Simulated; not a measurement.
# Timings for Sr8ZrTi7O24: PBEsol and r²SCAN

The system is a periodic cell of composition Sr8ZrTi7O24. A run at the r²SCAN level (40 atoms, 1×1×1 shifted k mesh) needed 38 s, on 2 threads of an AMD EPYC 7R13 (Zen 3). Every run below took under five minutes.

Starting cell: 40 atoms, edges of 7.840 Å, angles of 90°, 12.05 Å³ per atom. Relaxation of the atoms and part of the cell, run with an electronic-structure code. Further output: populations and fields on a grid. Settings: plane waves to 420 eV with PAW; a 1×1×1 shifted k mesh; no spin polarisation; symmetry off. PBEsol took 72 s on one NVIDIA H100 GPU and 2 threads of an AMD EPYC 7R13 (Zen 3). Result: relaxed volume 12.07 Å³/atom, gap 3.01 eV.

Another cell: 40 atoms, edges of 7.844 Å, angles of 90°, 12.07 Å³ per atom. Single point with forces, populations and analysis of states, run with an electronic-structure code. Settings: plane waves to 500 eV with PAW; a 1×1×1 shifted k mesh; no spin polarisation; symmetry off. r²SCAN took 38 s on 2 threads of an AMD EPYC 7R13 (Zen 3). Result: gap 3.41 eV, largest force 0.076 eV/Å.

The r²SCAN run was launched with `dft run in.yaml --threads 2 --pin off --max-ram 19000MiB --runs-dir r --events-out ev --progress --plain`.

Each time is the wall time of a single run on a shared host, where other jobs can slow it. Other jobs may have used the GPU too. The program was a development build of December 2026, and later builds may differ in speed. Gaps are read on the k mesh, which can miss the band edges. The 1×1×1 mesh is coarse, and a denser one would cost more. The results hold for the settings shown, and need not be converged.
